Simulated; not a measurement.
# How long does CCSD(T) take for C6H5BrS?

C6H5BrS (SMILES C=Cc1cc(Br)cs1) has 13 atoms, and is taken here as neutral and with spin multiplicity 1. A run at the CCSD(T)/def2-SVP level (159 basis functions) finished in 73 s, on 4 threads of an Arm Neoverse V1. Every run below took under five minutes.

Neighbour distances: C–Br 1.90 Å, C–S 1.73 to 1.75 Å, C–C 1.34 to 1.46 Å, C–H 1.09 to 1.10 Å. Single points, computed with an electronic-structure code. Each one ran with 4 threads of an Arm Neoverse V1.
- MP2 (def2-TZVPP, 346 functions; 20 frozen orbitals): 17 s; energy −3201.52151 hartree, correlation energy −1.40314 hartree
- CCSD(T) (def2-SVP, 159 functions; 20 frozen orbitals): 73 s; energy −3200.64993 hartree, correlation energy −1.24179 hartree

No ratio is drawn from the two times, since the runs differ in settings.

Another geometry was used too. Neighbour distances: C–Br 1.89 Å, C–S 1.71 to 1.74 Å, C–C 1.33 to 1.44 Å, C–H 1.07 to 1.08 Å. Single point, computed with an electronic-structure code. Settings: def2-SVP (159 functions); no search from other starts. r²SCAN-D4 took 3.0 s on 4 threads of an Arm Neoverse V1. Result: energy −3203.19064 hartree.

The CCSD(T)/def2-SVP run was launched with `dft run input.yaml --threads 4 --pin off --max-ram 7830MiB --events-out events.jsonl --progress --plain --runs-dir runs`.

Times are wall-clock times, each measured once on a shared host, where other jobs can slow it. The program was a development build of December 2026, and later builds may differ in speed. Unless noted, its times include a search for a lower state from other starts. The results hold for the settings shown, and need not be converged.
